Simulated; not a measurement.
# C4H9NSSi at 3 levels of theory: results, times and hardware

C4H9NSSi (SMILES C[SiH](S)CCC#N) has 16 atoms, and is taken here as neutral and with spin multiplicity 1. A run at the CCSD(T)/def2-SVP level (151 basis functions) finished in 31 s, on 4 threads of an Arm Neoverse V2. Every run below took under a minute.

Neighbour distances include: Si–S 2.18 Å, Si–C 1.88 to 1.91 Å, C–N 1.16 Å, C–C 1.47 to 1.54 Å. Single points, computed with an electronic-structure code. Each one ran with 4 threads of an Arm Neoverse V2.
- MP2 (def2-TZVPP, 365 functions; 15 frozen orbitals): 11 s; energy −898.93377 hartree, correlation energy −1.16125 hartree
- CCSD(T) (def2-SVP, 151 functions; 15 frozen orbitals): 31 s; energy −898.33745 hartree, correlation energy −1.04386 hartree

No ratio is drawn from the two times, since the runs differ in settings.

Another geometry was used too. Neighbour distances include: Si–S 2.17 Å, Si–C 1.90 to 1.91 Å, C–N 1.14 Å, C–C 1.44 to 1.53 Å. Single point, computed with an electronic-structure code. Settings: def2-SVP (151 functions); no search from other starts. r²SCAN-D4 took 1.9 s on 4 threads of an Arm Neoverse V2. Result: energy −899.75347 hartree.

The CCSD(T)/def2-SVP run was launched with `dft run input.yaml --threads 4 --pin off --max-ram 7830MiB --events-out events.jsonl --progress --plain --runs-dir runs`.

Times are wall-clock times, each measured once on a host shared with other jobs, which makes it rough. The times of the program are those of a development build of December 2026. Unless noted, its times include a search for a lower state from other starts. Results belong to these settings; their convergence is not shown here.
